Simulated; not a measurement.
The cost of calculations on CdZn3Se4

The system is a crystal of composition CdZn3Se4. A run at the r²SCAN level (8 atoms, 8×8×4 k mesh) finished in 61 s, on 1 thread of an Intel Xeon 6975P-C (Granite Rapids). Every run below took under five minutes.

Cell: 8 atoms, space group P-4m2, edges of 4.121, 4.121 and 11.774 Å, angles of 90°, 24.99 Å³ per atom. Single points with forces and stress, computed with an electronic-structure code. Settings: no spin polarisation. Each one ran with 1 thread of an Intel Xeon 6975P-C (Granite Rapids).

Method  Basis        k mesh  Gap (eV)  Pressure (GPa)  Largest force (eV/Å)  Wall time
PBE     PAW, 420 eV  4×4×1   0.88      0.1             0.008                 4.5 s
r²SCAN  PAW, 500 eV  8×8×4   1.42      −1.9            0.027                 61 s

No ratio is drawn from the two times, since the runs differ in settings.

The r²SCAN run was launched with:
    dft run input.yaml --threads 1 --pin off --max-ram 2560MiB --backend cpu --events-out ev --progress --plain --runs-dir out

Each time is the wall time of a single run on a host shared with other jobs, which makes it rough. The program was a development build of December 2026, and later builds may differ in speed. Gaps are read on the k mesh, which can miss the band edges. Results belong to these settings; their convergence is not shown here.
